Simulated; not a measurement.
# BeAlBSiH4 at 2 levels of theory: results, times and hardware

BeAlBSiH4 has 8 atoms, and is taken here as neutral and with spin multiplicity 1. A run at the r²SCAN-D4/def2-SVP level (79 basis functions) took 2.2 s, on 1 thread of an Arm Neoverse V2. Every run below took under ten seconds.

Neighbour distances include: Al–Si 2.60 Å, B–Si 1.86 Å, Al–B 2.00 Å, Be–Si 2.17 Å. Single points, computed with an electronic-structure code. Hardware for each run: 1 thread of an Arm Neoverse V2.

| Method | Basis | Energy (hartree) | Wall time | Notes |
| --- | --- | --- | --- | --- |
| r²SCAN-D4 | def2-SVP (79 functions) | −573.53955 | 2.2 s | no search from other starts |
| HF | STO-3G (32 functions) | −565.61756 | 0.14 s |  |

No cost ratio is given, since the runs differ in settings.

The r²SCAN-D4/def2-SVP run was launched with `dft run input.yaml --threads 1 --pin off --max-ram 2610MiB --events-out events.jsonl --progress --plain --runs-dir runs`.

Times are wall-clock times, each measured once on a host shared with other jobs, which makes it rough. The program was a development build of December 2026, and later builds may differ in speed. Unless noted, its times include a search for a lower state from other starts. The results hold for the settings shown, and need not be converged.
